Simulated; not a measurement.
# The cost of calculations on Al4Sb3

Al4Sb3 has 7 atoms, and is taken here as neutral and with spin multiplicity 4, which need not be its ground state. A run at the MP2/def2-TZVP level (298 basis functions) finished in 38 s, on 4 threads of an Arm Neoverse V1, building on an earlier run. Every run below took under five minutes.

Neighbour distances: Al–Sb 2.63 to 2.78 Å, Al–Al 2.72 to 2.93 Å. Single points, run with an electronic-structure code. Settings: def2-TZVP (298 functions); unrestricted; no search from other starts; core potential; started from an earlier run. Each run used 4 threads of an Arm Neoverse V1.
- PBE-D4: 15 s; energy −1690.14922 hartree
- r²SCAN-D4: 35 s; energy −1690.85119 hartree
- LC-ωPBE: 52 s; energy −1690.34288 hartree
- PBE0-D4: 47 s; energy −1690.25533 hartree
- r²SCAN0-D4: 71 s; energy −1690.73920 hartree
- MP2 (32 frozen orbitals): 38 s; energy −1686.89134 hartree, correlation energy −1.31197 hartree

No ratio to PBE-D4 is drawn for the higher levels, because of a start from an earlier run. ⟨S²⟩ of the unrestricted determinant reaches 3.94, against 3.75 for a pure spin state.

The MP2 run was launched with `dft run in.yaml --threads 4 --pin off --events-out ev --progress --plain --max-ram 6963MiB`.

Times are wall-clock times, each measured once on a host shared with other jobs, which makes it rough. The program was a development build of December 2026, and later builds may differ in speed. Results belong to these settings; their convergence is not shown here.
